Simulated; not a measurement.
# The cost of calculations on C2H6BN

C2H6BN has 10 atoms, and is taken here as neutral and with spin multiplicity 1. A run at the CCSD(T)/def2-TZVPP level (208 basis functions) finished in 1.9 min, on 2 threads of an Intel Xeon at 2.5 GHz.

Neighbour distances include: C–N 1.48 Å, B–N 1.60 Å, C–C 1.50 Å, B–C 1.52 to 1.58 Å. Single points, run with an electronic-structure code. Each run used 2 threads of an Intel Xeon at 2.5 GHz.

| Method | Basis | Energy (hartree) | Correlation energy (hartree) | HOMO–LUMO gap (eV) | Dipole (D) | Wall time | Notes |
| --- | --- | --- | --- | --- | --- | --- | --- |
| LDA | def2-TZVPP (208 functions) | −157.95344 | – | 4.99 | – | 5.5 s |  |
| revPBE-D4 | def2-TZVPP (208 functions) | −159.40364 | – | 4.93 | – | 6.6 s |  |
| B97M-V | def2-TZVPP (208 functions) | −159.43381 | – | 5.41 | – | 19 s |  |
| r²SCAN-D4 | def2-TZVPP (208 functions) | −159.33088 | – | 5.87 | 3.08 | 13 s | also forces |
| CAM-B3LYP-D4 | def2-TZVPP (208 functions) | −159.34171 | – | 9.05 | – | 12 s |  |
| HSE06-D4 | def2-TZVPP (208 functions) | −159.22846 | – | 6.17 | – | 11 s |  |
| PBE0-D4 | def2-TZVPP (208 functions) | −159.23863 | – | 6.94 | – | 7.5 s |  |
| PBE-QIDH | def2-TZVPP (208 functions) | −159.20784 | – | – | – | 15 s | 4 frozen orbitals |
| MP2 | def2-QZVPP (408 functions) | −159.06313 | −0.70455 | – | – | 51 s | 4 frozen orbitals |
| RPA@PBE | def2-TZVPP (208 functions) | −159.40124 | −1.08445 | – | – | 12 s | 4 frozen orbitals |
| CCSD(T) | def2-TZVPP (208 functions) | −159.07234 | −0.72111 | – | – | 1.9 min | 4 frozen orbitals |

At the same numerical settings on the same kind of machine, PBE-QIDH/def2-TZVPP took about 2.2 times as long as revPBE-D4/def2-TZVPP, RPA@PBE/def2-TZVPP about 1.8 times and CCSD(T)/def2-TZVPP about 17 times. No ratio to revPBE-D4/def2-TZVPP is drawn for r²SCAN-D4/def2-TZVPP or MP2/def2-QZVPP, since the runs differ in settings.

The CCSD(T)/def2-TZVPP run was launched with `dft run in.yaml --threads 2 --pin off --events-out ev --progress --plain --max-ram 4352MiB`.

Each time is the wall time of a single run on a shared host, where other jobs can slow it. The program was a development build of December 2026, and later builds may differ in speed. Unless noted, its times include a search for a lower state from other starts. The results hold for the settings shown, and need not be converged.
